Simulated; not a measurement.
# What r²SCAN and CCSD(T) cost for CH5GaN

CH5GaN (SMILES [CH2-][GaH][NH2]) has 8 atoms, and is taken here with a charge of −1 and with spin multiplicity 1. A run at the CCSD(T)/def2-SVPD level (118 basis functions) took 12 s, on 2 threads of an Arm Neoverse V1. Every run below took under a minute.

Neighbour distances include: Ga–N 1.95 Å, Ga–C 1.86 Å, Ga–H 1.61 Å, N–H 1.03 Å. Single points, computed with an electronic-structure code. Each one ran with 2 threads of an Arm Neoverse V1.

| Method | Basis | Energy (hartree) | Correlation energy (hartree) | Wall time | Notes |
| --- | --- | --- | --- | --- | --- |
| MP2 | def2-TZVPPD (213 functions) | −2019.13420 | −0.65911 | 3.9 s | 11 frozen orbitals |
| CCSD(T) | def2-SVPD (118 functions) | −2018.74539 | −0.62474 | 12 s | 11 frozen orbitals |

No ratio is drawn from the two times, since the runs differ in settings.

Another geometry was used too. Neighbour distances include: Ga–N 1.87 Å, Ga–C 1.95 Å, Ga–H 1.71 Å, N–H 1.01 to 1.02 Å. Single point, run with an electronic-structure code. Settings: def2-SVPD (118 functions); no search from other starts. r²SCAN-D4 took 1.7 s on 2 threads of an Arm Neoverse V1. Result: energy −2020.31678 hartree.

The CCSD(T)/def2-SVPD run was launched with `dft run input.yaml --threads 2 --pin off --max-ram 4350MiB --events-out events.jsonl --progress --plain --runs-dir runs`.

Each time is the wall time of a single run on a shared host, where other jobs can slow it. The program was a development build of December 2026, and later builds may differ in speed. Unless noted, its times include a search for a lower state from other starts. The results hold for the settings shown, and need not be converged.
